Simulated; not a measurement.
# AlSi12N16 at 4 levels of theory: results, times and hardware

The system is a supercell of composition AlSi12N16 with a charge of +1 per cell. A run at the HSE06 level (29 atoms, 1×1×1 shifted k mesh) took 12 s, on 8 threads of an Arm Neoverse V1. Every run below took under a minute.

Cell: 29 atoms, edges of 7.663, 7.663 and 5.852 Å, angles of 90°, 90° and 120°, 10.26 Å³ per atom. Single points with forces, computed with an electronic-structure code. Settings: a 1×1×1 shifted k mesh; no spin polarisation. Hardware for each run: 8 threads of an Arm Neoverse V1.

| Method | Basis | Gap (eV) | Largest force (eV/Å) | Wall time |
| --- | --- | --- | --- | --- |
| LDA | PAW (an earlier set), 420 eV | 2.27 | 0.091 | 1.5 s |
| PBEsol | PAW (an earlier set), 420 eV | 2.23 | 0.034 | 1.7 s |
| r²SCAN | PAW (an earlier set), 500 eV | 2.44 | 0.091 | 3.0 s |
| HSE06 | PAW (an earlier set), 420 eV | 3.19 | 0.134 | 12 s |

No ratio to LDA is drawn for r²SCAN or HSE06, because of different settings or possibly different loads on the hosts. From LDA to HSE06 the gap goes from 2.27 to 3.19 eV.

The HSE06 run was launched with `dft run input.yaml --threads 8 --pin off --max-ram 19783MiB --backend cpu --events-out ev --progress --plain --runs-dir out`.

Each time is the wall time of a single run on a shared host, where other jobs can slow it. The program was a development build of December 2026, and later builds may differ in speed. Gaps lie between the cell's highest filled and lowest empty level on the k mesh. The 1×1×1 mesh is coarse, and a denser one would cost more. Results belong to these settings; their convergence is not shown here.
